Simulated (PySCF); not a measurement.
# C3H6O2S at 2 levels of theory: results, times and hardware

C3H6O2S (SMILES O=S1(=O)CCC1) has 12 atoms, and is taken here as neutral and with spin multiplicity 1. An NMR calculation at the PBE0/pcSseg-1 level (139 basis functions) finished in 12 s in PySCF, on 1 thread of an AMD EPYC 7B13 (Zen 3).

Neighbour distances: S–O 1.43 Å, C–S 1.83 Å, C–C 1.53 Å, C–H 1.08 to 1.09 Å. NMR calculations with field gradients, computed with PySCF 2.14.0 (with in-house routines). Settings: pcSseg-1 (139 functions); density fitting. Each one ran with 1 thread of an AMD EPYC 7B13 (Zen 3).
- KT2 (continuum solvent, water): 11 s; mean C shielding 131.9 ppm, mean H shielding 27.98 ppm, HOMO–LUMO gap 7.33 eV
- PBE0: 12 s; mean C shielding 135.9 ppm, mean H shielding 28.44 ppm, HOMO–LUMO gap 9.26 eV

No ratio is drawn from the two times, since the runs differ in settings.

Each time is the wall time of a single run on a host shared with other jobs, which makes it rough. Results belong to these settings; their convergence is not shown here.
